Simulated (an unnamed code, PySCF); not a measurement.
# Timings for TaSiNH4F4: PBE, PBE-QIDH and more

TaSiNH4F4 has 11 atoms, and is taken here as neutral and with spin multiplicity 1. A run at the PBE-QIDH/def2-TZVPP level (309 basis functions) finished in PySCF, on 2 threads of an AMD EPYC 9R45 (Zen 5).

Neighbour distances include: Ta–Si 3.37 Å, Ta–F 1.87 to 1.89 Å, Ta–N 1.95 Å, Si–N 1.78 Å. Single points, computed with the unnamed code. Settings: def2-TZVPP; core potential. Each run used 8 threads of an Intel Xeon 6975P-C (Granite Rapids).

| Method | Energy (hartree) | Dipole (D) | Wall time | Notes |
| --- | --- | --- | --- | --- |
| PBE-D4 | −803.06576 | 2.00 | 1.4 s | also forces |
| r²SCAN-D4 | −803.44245 | 2.05 | 2.4 s | also forces |
| B3LYP-D4 | −803.67661 | 2.15 | 2.6 s | also forces |
| PBE0-D4 | −803.03878 | 2.13 | 2.6 s | also forces |
| ωB97M-V | −803.39163 | 2.02 | 5.5 s | also forces |
| PBE-QIDH | −802.79505 | – | 3.4 s |  |
| MP2 | −802.14118 | – | 2.3 s |  |
| CCSD(T) | −802.20388 | – | 2.2 min |  |

On like hardware and at like settings, r²SCAN-D4 took about 1.7 times as long as PBE-D4, and ωB97M-V about 3.9 times. No ratio to PBE-D4 is drawn for PBE-QIDH, MP2 or CCSD(T), since the runs differ in settings.

Another geometry was used too. Neighbour distances include: Ta–Si 3.36 Å, Ta–F 1.86 to 1.89 Å, Ta–N 1.95 Å, Si–N 1.76 Å. Single points, computed with PySCF 2.14.0. Settings: def2-TZVPP (309 functions); density fitting; core potential. Each run used 2 threads of an AMD EPYC 9R45 (Zen 5).

| Method | Energy (hartree) | HOMO–LUMO gap (eV) | Dipole (D) | Notes |
| --- | --- | --- | --- | --- |
| PBE-D4 | −803.06538 | 4.23 | 1.93 |  |
| r²SCAN-D4 | −803.44285 | 4.71 | 1.98 |  |
| ωB97M-V | −803.39220 | 10.99 | 1.96 |  |
| PBE-QIDH | −802.80737 | – | – | 10 frozen orbitals |

The PBE-QIDH (PySCF) run was launched with `python input.py`.

Times are wall-clock times, each measured once on a shared host, where other jobs can slow it. The times of the unnamed code are those of a development build of December 2026. Unless noted, its times include a search for a lower state from other starts. Results belong to these settings; their convergence is not shown here.
